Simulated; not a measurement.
What PBE and RPA@PBE cost for Ca6H4O8

Ca6H4O8 has 18 atoms, and is taken here as neutral and with spin multiplicity 1. A run at the RPA@PBE/def2-SVP level (276 basis functions) took 28 s, on 4 threads of an Arm Neoverse V2, building on an earlier run. Every run below took under a minute.

Neighbour distances: Ca–Ca 3.05 to 4.32 Å, Ca–O 2.05 to 2.50 Å, O–H 0.96 to 0.97 Å. Single points, computed with an electronic-structure code. Settings: no search from other starts. Hardware for each run: 4 threads of an Arm Neoverse V2.

Method     Basis                     Energy (hartree)  Correlation energy (hartree)  HOMO–LUMO gap (eV)  Dipole (D)  Wall time  Notes
PBE-D4     def2-SVP (276 functions)  −4667.75130       –                             2.29                –           11 s       started from an earlier run
r²SCAN-D4  def2-SVP (276 functions)  −4669.21246       –                             3.06                –           24 s       started from an earlier run
HF         6-31G (242 functions)     −4662.26958       –                             8.39                –           11 s
B3LYP-D4   6-31G (242 functions)     −4670.46190       –                             3.61                –           19 s
PBE0-D4    def2-SVP (276 functions)  −4667.98345       –                             4.19                7.74        26 s       started from an earlier run; also forces
MP2        def2-SVP (276 functions)  −4663.99328       −2.37856                      –                   –           19 s       38 frozen orbitals; started from an earlier run
RPA@PBE    def2-SVP (276 functions)  −4664.93169       −3.52812                      –                   –           28 s       38 frozen orbitals; started from an earlier run

On like hardware and at like settings, B3LYP-D4/6-31G took about 1.7 times as long as HF/6-31G. No ratio to HF/6-31G is drawn for PBE0-D4/def2-SVP, MP2/def2-SVP or RPA@PBE/def2-SVP, since the runs differ in settings.

The RPA@PBE/def2-SVP run was launched with:
    dft run in.yaml --threads 4 --pin off --events-out ev --progress --plain --max-ram 6963MiB

Each time is the wall time of a single run on a host shared with other jobs, which makes it rough. The times of the program are those of a development build of December 2026. The results hold for the settings shown, and need not be converged.
